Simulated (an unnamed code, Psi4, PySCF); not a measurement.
# SiS: results and run times by method

SiS (SMILES [Si-]#[S+]) has 2 atoms, and is taken here as neutral and with spin multiplicity 1. A run at the CCSDT/cc-pVTZ level (68 basis functions) finished in PySCF, on 1 thread of an Arm Neoverse V2.

Neighbour distances: Si–S 1.93 Å. Single points, computed with the unnamed code.

| Method | Basis | Energy (hartree) | Correlation energy (hartree) | HOMO–LUMO gap (eV) | Wall time | Hardware | Notes |
| --- | --- | --- | --- | --- | --- | --- | --- |
| SVWN5 | cc-pVTZ (68 functions) | −685.21148 | – | 3.78 | 1.5 s | 1 thread, Arm Neoverse V1 |  |
| revPBE | cc-pVTZ (68 functions) | −687.59238 | – | 3.83 | 2.2 s | 1 thread, Arm Neoverse V1 |  |
| r²SCAN | cc-pVTZ (68 functions) | −687.66526 | – | 4.15 | 5.1 s | 1 thread, Arm Neoverse V1 |  |
| HF | cc-pVTZ (68 functions) | −686.50649 | – | 11.32 | 0.85 s | 1 thread, Arm Neoverse V1 |  |
| B3LYP | cc-pVTZ (68 functions) | −687.75875 | – | 5.34 | 2.4 s | 1 thread, Arm Neoverse V1 |  |
| HSE06 | cc-pVTZ (68 functions) | −687.44597 | – | 4.95 | 2.7 s | 1 thread, Arm Neoverse V1 |  |
| ωB97M-V | cc-pVTZ (68 functions) | −687.69000 | – | 9.78 | 17 s | 1 thread, Arm Neoverse V1 |  |
| B2PLYP | cc-pVTZ (68 functions) | −687.48151 | – | – | 3.6 s | 1 thread, Arm Neoverse V1 | 10 frozen orbitals |
| MP2 | cc-pVTZ (68 functions) | −686.76585 | −0.25936 | – | 1.1 s | 1 thread, Arm Neoverse V1 | 10 frozen orbitals |
| RPA@PBE0 | cc-pVTZ (68 functions) | −686.89323 | −0.39776 | – | 3.6 s | 1 thread, Arm Neoverse V1 | 10 frozen orbitals |
| MRCISD+Q(2,5) | x2c-SVPall (36 functions) | −688.15246 | – | – | 2.2 s | 1 thread, Arm Neoverse V1 |  |
| CCSD(T) | cc-pVTZ (68 functions) | −686.80507 | −0.29858 | – | 1.9 s | 1 thread, Arm Neoverse V1 | 10 frozen orbitals |
| CCSD(T) | aug-cc-pVTZ (100 functions) | −686.81397 | – | – | 1.7 s | 4 threads, Intel Xeon 6975P-C (Granite Rapids) |  |
| CCSDT | STO-3G (18 functions) | −678.84986 | −0.10758 | – | 0.45 s | 1 thread, Arm Neoverse N1 | 10 frozen orbitals |
| CCSDT(Q) | STO-3G (18 functions) | −678.84903 | −0.10676 | – | 0.61 s | 1 thread, Arm Neoverse N1 | 10 frozen orbitals |
| CCSDTQ | 3-21G (26 functions) | −683.10253 | −0.12451 | – | 25 s | 1 thread, Arm Neoverse V1 | 10 frozen orbitals; density fitting; also forces |
| full CI | STO-3G (18 functions) | −678.84913 | – | – | 0.32 s | 1 thread, Arm Neoverse N1 | 10 frozen orbitals |

With matching settings and hardware, B2PLYP/cc-pVTZ took about 2.4 times as long as SVWN5/cc-pVTZ, MP2/cc-pVTZ about 0.71 times and RPA@PBE0/cc-pVTZ about 2.4 times. A ratio under one can come from fewer iterations or a quieter host. No ratio to SVWN5/cc-pVTZ is drawn for some of the others, since the runs differ in hardware or settings. MP2/cc-pVTZ gives 87 % of the correlation energy of CCSD(T)/cc-pVTZ.

Neighbour distances at the start: Si–S 1.93 Å. Geometry optimisations, run with the unnamed code.

| Method | Basis | Energy (hartree) | Correlation energy (hartree) | Dipole (D) | Wall time | Hardware | Notes |
| --- | --- | --- | --- | --- | --- | --- | --- |
| PBE-D4 | def2-TZVPP (84 functions) | −687.40123 | – | 1.58 | 2.1 s | 2 threads, AMD EPYC 7B13 (Zen 3) |  |
| r²SCAN-D4 | def2-TZVPP (84 functions) | −687.65724 | – | 1.59 | 4.3 s | 2 threads, AMD EPYC 7B13 (Zen 3) |  |
| B3LYP-D4 | def2-TZVPP (84 functions) | −687.75391 | – | 1.79 | 2.5 s | 2 threads, AMD EPYC 7B13 (Zen 3) |  |
| B2PLYP | def2-TZVPP (84 functions) | −687.47245 | – | – | 7.0 s | 2 threads, AMD EPYC 7B13 (Zen 3) | 10 frozen orbitals |
| MP2 | def2-TZVPP (84 functions) | −686.75631 | −0.26033 | – | 4.6 s | 1 thread, Intel Xeon Platinum 8488C (Sapphire Rapids) | 10 frozen orbitals |
| CCSD(T) | cc-pV(T+d)Z | −686.80900 | −0.30029 | – | 6.2 s | 2 threads, Intel Xeon Platinum 8581C (Emerald Rapids) | 10 frozen orbitals |

No ratio to PBE-D4/def2-TZVPP is drawn for the higher levels, because of different hardware or settings or possibly different numbers of steps.

Neighbour distances: Si–S 1.93 Å. Single points, computed with Psi4 1.11. Settings: cc-pVTZ (68 functions). Each one ran with 1 thread of an Intel Xeon Platinum 8259CL (Cascade Lake).

| Method | Energy (hartree) | Correlation energy (hartree) | HOMO–LUMO gap (eV) | Dipole (D) | Notes |
| --- | --- | --- | --- | --- | --- |
| PBE | −687.40602 | – | 3.82 | 1.49 | also forces |
| r²SCAN | −687.66525 | – | 4.15 | 1.56 | also forces |
| HF | −686.50649 | – | 11.32 | 2.28 |  |
| PBE0 | −687.45935 | – | 5.72 | 1.72 |  |
| DSD-PBEP86 | −687.14214 | – | – | – | 10 frozen orbitals; density fitting for correlation |
| MP2 | −686.76585 | −0.25936 | – | – | 10 frozen orbitals |
| MP3 | −686.78696 | −0.28047 | – | – | 10 frozen orbitals |
| CCSD(T) | −686.80507 | −0.29858 | – | – | 10 frozen orbitals |

MP2 gives 87 % of the correlation energy of CCSD(T).

The geometry is the same as just above. Single points, run with PySCF 2.14.0. Hardware for each run: 1 thread of an Arm Neoverse V2.

| Method | Basis | Energy (hartree) | Correlation energy (hartree) | HOMO–LUMO gap (eV) | Dipole (D) | Notes |
| --- | --- | --- | --- | --- | --- | --- |
| PBE | cc-pVTZ (68 functions) | −687.40601 | – | 3.82 | 1.49 |  |
| r²SCAN | cc-pVTZ (68 functions) | −687.66526 | – | 4.15 | 1.56 |  |
| B3LYP | cc-pVTZ (68 functions) | −687.75875 | – | 5.34 | 1.75 |  |
| B2PLYP | cc-pVTZ (68 functions) | −687.48151 | – | – | – | 10 frozen orbitals |
| MP2 | STO-3G (18 functions) | −678.83767 | −0.09539 | – | – | 10 frozen orbitals |
| CISD | STO-3G (18 functions) | −678.83575 | −0.09347 | – | – | 10 frozen orbitals |
| CCSD(T) | cc-pVTZ (68 functions) | −686.80507 | −0.29858 | – | – | 10 frozen orbitals |
| CCSDT | cc-pVTZ (68 functions) | −686.80595 | −0.29946 | – | – | 10 frozen orbitals |

CCSDT/cc-pVTZ lies 0.88 millihartree below CCSD(T)/cc-pVTZ.

The CCSDT/cc-pVTZ run was launched with `OMP_NUM_THREADS=1 python run.py`.

Times are wall-clock times, each measured once on a shared host, where other jobs can slow it. The times of the unnamed code are those of a development build of December 2026. Unless noted, its times include a search for a lower state from other starts. Results belong to these settings; their convergence is not shown here.
